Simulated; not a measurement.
# How long does CCSD(T) take for C2H7GaN2?

C2H7GaN2 (SMILES C[C](=N)[GaH][NH2]) has 12 atoms, and is taken here as neutral and with spin multiplicity 1. A run at the CCSD(T)/def2-TZVPP level (270 basis functions) took 5.8 min, on 4 threads of an Arm Neoverse V1. Every run below took under ten minutes.

Neighbour distances include: Ga–N 1.82 Å, Ga–C 1.99 Å, C–N 1.27 Å, C–C 1.50 Å. Single points, run with an electronic-structure code. Hardware for each run: 4 threads of an Arm Neoverse V1.

| Method | Basis | Energy (hartree) | Correlation energy (hartree) | HOMO–LUMO gap (eV) | Dipole (D) | Wall time | Notes |
| --- | --- | --- | --- | --- | --- | --- | --- |
| LDA | def2-TZVPP (270 functions) | −2110.17908 | – | 3.33 | – | 1.6 s |  |
| revPBE-D4 | def2-TZVPP (270 functions) | −2114.68527 | – | 3.53 | – | 2.7 s |  |
| B97M-V | def2-TZVPP (270 functions) | −2114.46989 | – | 4.07 | – | 12 s |  |
| r²SCAN-D4 | def2-TZVPP (270 functions) | −2114.73605 | – | 3.91 | 2.96 | 6.5 s | also forces |
| HSE06-D4 | def2-TZVPP (270 functions) | −2114.37083 | – | 4.97 | – | 4.5 s |  |
| PBE0-D4 | def2-TZVPP (270 functions) | −2114.38239 | – | 5.74 | – | 4.2 s |  |
| ωB97X-V | def2-TZVPP (270 functions) | −2114.61967 | – | 10.17 | – | 11 s |  |
| PBE-QIDH | def2-TZVPP (270 functions) | −2114.01037 | – | – | – | 8.0 s | 13 frozen orbitals |
| MP2 | def2-QZVPP (527 functions) | −2113.36067 | −1.28238 | – | – | 37 s | 13 frozen orbitals |
| RPA@PBE | def2-TZVPP (270 functions) | −2113.53058 | −1.57390 | – | – | 9.5 s | 13 frozen orbitals |
| CCSD(T) | def2-TZVPP (270 functions) | −2113.08421 | −1.05542 | – | – | 5.8 min | 13 frozen orbitals |

On like hardware and at like settings, PBE-QIDH/def2-TZVPP took about 5.0 times as long as LDA/def2-TZVPP, RPA@PBE/def2-TZVPP about 5.9 times and CCSD(T)/def2-TZVPP about 220 times. No ratio to LDA/def2-TZVPP is drawn for r²SCAN-D4/def2-TZVPP or MP2/def2-QZVPP, since the runs differ in settings.

The CCSD(T)/def2-TZVPP run was launched with `dft run in.yaml --threads 4 --pin off --events-out ev --progress --plain --max-ram 10444MiB`.

Each time is the wall time of a single run on a shared host, where other jobs can slow it. The program was a development build of December 2026, and later builds may differ in speed. Unless noted, its times include a search for a lower state from other starts. The results hold for the settings shown, and need not be converged.
